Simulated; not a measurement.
# CH6GeO3 at 11 levels of theory: results, times and hardware

CH6GeO3 (SMILES O[CH2][GeH]([OH])[OH]) has 11 atoms, and is taken here as neutral and with spin multiplicity 1. A run at the CCSD(T)/def2-TZVPP level (256 basis functions) finished in 5.1 min, on 4 threads of an Arm Neoverse V2. Every run below took under ten minutes.

Neighbour distances include: Ge–O 1.78 to 1.79 Å, Ge–C 1.96 Å, C–O 1.41 Å, Ge–H 1.54 Å. Single points, run with an electronic-structure code. Hardware for each run: 4 threads of an Arm Neoverse V2.

| Method | Basis | Energy (hartree) | Correlation energy (hartree) | HOMO–LUMO gap (eV) | Dipole (D) | Wall time | Notes |
| --- | --- | --- | --- | --- | --- | --- | --- |
| BLYP-D4 | def2-TZVPP (256 functions) | −2344.56517 | – | 5.39 | – | 2.0 s |  |
| revPBE-D4 | def2-TZVPP (256 functions) | −2344.32700 | – | 5.54 | – | 2.0 s |  |
| B97M-V | def2-TZVPP (256 functions) | −2344.09515 | – | 6.20 | – | 9.5 s |  |
| r²SCAN-D4 | def2-TZVPP (256 functions) | −2344.41376 | – | 6.32 | 2.12 | 5.5 s | also forces |
| HSE06-D4 | def2-TZVPP (256 functions) | −2343.99716 | – | 7.15 | – | 3.6 s |  |
| PBE0-D4 | def2-TZVPP (256 functions) | −2344.00942 | – | 7.92 | – | 3.2 s |  |
| ωB97X-V | def2-TZVPP (256 functions) | −2344.27723 | – | 12.29 | – | 8.5 s |  |
| PBE-QIDH | def2-TZVPP (256 functions) | −2343.64510 | – | – | – | 6.5 s | 13 frozen orbitals |
| MP2 | def2-TZVPD (265 functions) | −2342.62571 | −1.14889 | – | – | 46 s | 13 frozen orbitals; also forces |
| RPA@PBE | def2-TZVPP (256 functions) | −2343.18620 | −1.78472 | – | – | 5.5 s | 13 frozen orbitals |
| CCSD(T) | def2-TZVPP (256 functions) | −2342.69515 | −1.21639 | – | – | 5.1 min | 13 frozen orbitals |

At the same numerical settings on the same kind of machine, PBE-QIDH/def2-TZVPP took about 3.3 times as long as BLYP-D4/def2-TZVPP, RPA@PBE/def2-TZVPP about 2.8 times and CCSD(T)/def2-TZVPP about 150 times. No ratio to BLYP-D4/def2-TZVPP is drawn for r²SCAN-D4/def2-TZVPP or MP2/def2-TZVPD, since the runs differ in settings.

The CCSD(T)/def2-TZVPP run was launched with `dft run in.yaml --threads 4 --pin off --events-out ev --progress --plain --max-ram 10444MiB`.

Each time is the wall time of a single run on a shared host, where other jobs can slow it. The times of the program are those of a development build of December 2026. Unless noted, its times include a search for a lower state from other starts. The results hold for the settings shown, and need not be converged.
